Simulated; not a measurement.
# How long does CCSD(T) take for CH4LiNSi?

CH4LiNSi has 8 atoms, and is taken here as neutral and with spin multiplicity 1. A run at the CCSD(T)/def2-TZVPP level (179 basis functions) finished in 21 s, on 2 threads of an Intel Xeon Platinum 8488C (Sapphire Rapids). Every run below took under a minute.

Neighbour distances include: Si–N 1.86 Å, Si–C 1.77 Å, Li–Si 2.44 Å, Li–N 1.95 Å. Single points, run with an electronic-structure code. Settings: def2-TZVPP (179 functions). Hardware for each run: 2 threads of an Intel Xeon Platinum 8488C (Sapphire Rapids).

| Method | Energy (hartree) | Correlation energy (hartree) | HOMO–LUMO gap (eV) | Wall time | Notes |
| --- | --- | --- | --- | --- | --- |
| PBE-D4 | −392.04871 | – | – | 1.4 s |  |
| r²SCAN-D4 | −392.24822 | – | – | 2.2 s |  |
| B3LYP-D4 | −392.37799 | – | – | 1.9 s |  |
| PBE0-D4 | −392.08438 | – | 4.65 | 1.8 s |  |
| ωB97M-V | −392.26805 | – | – | 5.5 s |  |
| CCSD(T) | −391.67844 | −0.60431 | – | 21 s | 7 frozen orbitals |

At the same numerical settings on the same kind of machine, r²SCAN-D4 took about 1.5 times as long as PBE-D4, ωB97M-V about 3.8 times and CCSD(T) about 14 times.

The CCSD(T) run was launched with `dft run in.yaml --threads 2 --pin off --events-out ev --progress --plain --max-ram 4352MiB`.

Times are wall-clock times, each measured once on a host shared with other jobs, which makes it rough. The program was a development build of December 2026, and later builds may differ in speed. Unless noted, its times include a search for a lower state from other starts. The results hold for the settings shown, and need not be converged.
